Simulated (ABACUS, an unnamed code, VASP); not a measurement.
# Nb: results and run times by method

The system is a crystal of composition Nb. A relaxation of cell and atoms at the B3LYP level (1 atom, 6×6×6 k mesh) finished in 35 min in VASP, with 1 MPI rank on an Intel Xeon Platinum 8488C (Sapphire Rapids).

Starting cell: 1 atom, space group Im-3m, edges of 2.882 Å, angles of 109.5°, 18.43 Å³ per atom. Relaxations of cell and atoms, computed with VASP 6.6.1. Settings: no spin polarisation.

| Method | Basis | k mesh | Relaxed volume (Å³/atom) | Gap (eV) | Wall time | Hardware |
| --- | --- | --- | --- | --- | --- | --- |
| PBE-D3(BJ) | PAW (Nb_sv), 600 eV | 16×16×16 | 17.37 | none | 28 s | 1 MPI rank, Intel Xeon 6975P-C (Granite Rapids) |
| PBEsol | PAW (Nb_sv), 600 eV | 16×16×16 | 17.46 | none | 30 s | 1 MPI rank, Intel Xeon 6975P-C (Granite Rapids) |
| r²SCAN | PAW (Nb_sv), 600 eV | 16×16×16 | 17.99 | none | 1.7 min | 1 MPI rank, Intel Xeon 6975P-C (Granite Rapids) |
| HF | PAW (Nb_sv), 500 eV | 6×6×6 | 18.21 | none | 27 min | 1 MPI rank, Intel Xeon Platinum 8259CL (Cascade Lake) |
| B3LYP | PAW (Nb_sv), 500 eV | 6×6×6 | 18.01 | none | 35 min | 1 MPI rank, Intel Xeon Platinum 8488C (Sapphire Rapids) |
| HSE06 | PAW (Nb_sv), 500 eV | 6×6×6 | 17.39 | none | 28 min | 1 MPI rank, Intel Xeon 6975P-C (Granite Rapids) |
| PBE0 | PAW (Nb_sv), 500 eV | 6×6×6 | 17.35 | none | 58 min | 1 MPI rank, virtual AMD Turin |

No ratio to PBE-D3(BJ) is drawn for the higher levels, because of different hardware or settings or possibly different numbers of steps. The cell relaxes to 17.99 Å³ per atom with r²SCAN, against 17.37 with PBE-D3(BJ). The times of HF, B3LYP, HSE06 and PBE0 include a first relaxation with PBE, which took 38 s, 48 s, 19 s and 71 s. A busy host probably lengthened the run of PBE0.

The cell is the same as at the start above. Single points with forces and stress, computed with the unnamed code. Settings: no spin polarisation.

| Method | Basis | k mesh | Gap (eV) | Pressure (GPa) | Hardware | Notes |
| --- | --- | --- | --- | --- | --- | --- |
| PBE | PAW, 420 eV | 6×6×6 | none | −5.4 | 1 thread, Arm Neoverse N1 |  |
| r²SCAN | PAW, 500 eV | 11×11×11 | none | −3.2 | 2 threads, Intel Xeon at 2.7 GHz | also bands on a path and band characters |
| HF | PAW, 420 eV | 6×6×6 | none | −0.9 | 2 threads, Intel Xeon at 2.7 GHz | also fields on a grid |
| PBE0 | PAW, 420 eV | 6×6×6 | none | −9.3 | 2 threads, Intel Xeon at 2.7 GHz | also fields on a grid |
| PBE0 | PAW, 420 eV | 6×6×6 | none | −9.3 | 1 × NVIDIA H100 + 2 threads, AMD EPYC 7R13 (Zen 3) | also fields on a grid |

The cell is the same as above. Single points with stress, computed with ABACUS 3.10.1. Settings: no spin polarisation.

| Method | Basis | k mesh | Gap (eV) | Pressure (GPa) | Hardware |
| --- | --- | --- | --- | --- | --- |
| PBE | PseudoDojo NC SR 0.4.1 PBE standard, 1116 eV | 11×11×11 | none | −1.8 | 4 MPI ranks, AMD EPYC 9R45 (Zen 5) |
| M06-L | SG15 ONCV 1.2 PBE, 1293 eV | 7×7×7 | none | −0.4 | 4 MPI ranks, Intel Xeon Platinum 8488C (Sapphire Rapids) |

Each step of the B3LYP run was launched with `mpirun -np 1 vasp_std > vasp.out`.

Times are wall-clock times, each measured once on a shared host, where other jobs can slow it. The unnamed code was a development build of December 2026. Results belong to these settings; their convergence is not shown here.
